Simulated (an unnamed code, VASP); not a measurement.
# Mg4Sb4: PBEsol and r²SCAN

The system is an interface cell of composition Mg4Sb4. A relaxation of the atoms and part of the cell at the r²SCAN level (8 atoms, 12×12×2 k mesh) needed 80 s in the unnamed code, on 2 threads of an AMD EPYC 9R45 (Zen 5).

Cell: 8 atoms, edges of 3.188, 3.188 and 21.394 Å, angles of 90°, 90° and 120°. Single point with forces, stress and fields on a grid, computed with VASP 6.6.1. Settings: plane waves to 520 eV with PAW (Mg, Sb); a 12×12×2 k mesh; no spin polarisation; PBEsol. Result: no gap, largest force 0.015 eV/Å.

Another structure of this composition, at the start: 8 atoms, edges of 3.358, 3.358 and 21.110 Å, angles of 90°, 90° and 120°. Relaxation of the atoms and part of the cell, run with the unnamed code. Further output: populations and fields on a grid. Settings: plane waves to 500 eV with PAW; a 12×12×2 k mesh; no spin polarisation. r²SCAN took 80 s on 2 threads of an AMD EPYC 9R45 (Zen 5). Result: no gap.

The r²SCAN run was launched with `dft run input.yaml --threads 2 --pin off --max-ram 5120MiB --backend cpu --events-out ev --progress --plain --runs-dir out`.

Times are wall-clock times, each measured once on a shared host, where other jobs can slow it. The times of the unnamed code are those of a development build of December 2026. The results hold for the settings shown, and need not be converged.
